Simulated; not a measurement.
# What r²SCAN and CCSD(T) cost for AlNH2S

AlNH2S (SMILES [NH-][Al+][SH]) has 5 atoms, and is taken here as neutral and with spin multiplicity 1. A run at the CCSD(T)/def2-TZVPP level (143 basis functions) took 29 s, on 1 thread of an Arm Neoverse N1. Every run below took under a minute.

Neighbour distances: Al–S 2.20 Å, Al–N 1.69 Å, S–H 1.37 Å, N–H 1.03 Å. Single points, computed with an electronic-structure code. Each one ran with 1 thread of an Arm Neoverse N1.
- PBE0 (def2-TZVPD, 144 functions; also forces): 7.5 s; energy −696.29398 hartree, HOMO–LUMO gap 4.18 eV, dipole 3.16 D
- CCSD(T) (def2-TZVPP, 143 functions; 11 frozen orbitals): 29 s; energy −695.60173 hartree, correlation energy −0.51695 hartree

No cost ratio is given, since the runs differ in settings.

Another geometry was used too. Neighbour distances: Al–S 2.21 Å, Al–N 1.69 Å, S–H 1.34 Å, N–H 1.02 Å. Single point, run with an electronic-structure code. Settings: def2-SVP (60 functions); no search from other starts. r²SCAN-D4 took 2.2 s on 1 thread of an Arm Neoverse N1. Result: energy −696.23253 hartree, HOMO–LUMO gap 2.95 eV.

The CCSD(T)/def2-TZVPP run was launched with `dft run input.yaml --threads 1 --pin off --max-ram 2610MiB --events-out events.jsonl --progress --plain --runs-dir runs`.

Each time is the wall time of a single run on a host shared with other jobs, which makes it rough. The program was a development build of December 2026, and later builds may differ in speed. Unless noted, its times include a search for a lower state from other starts. Results belong to these settings; their convergence is not shown here.
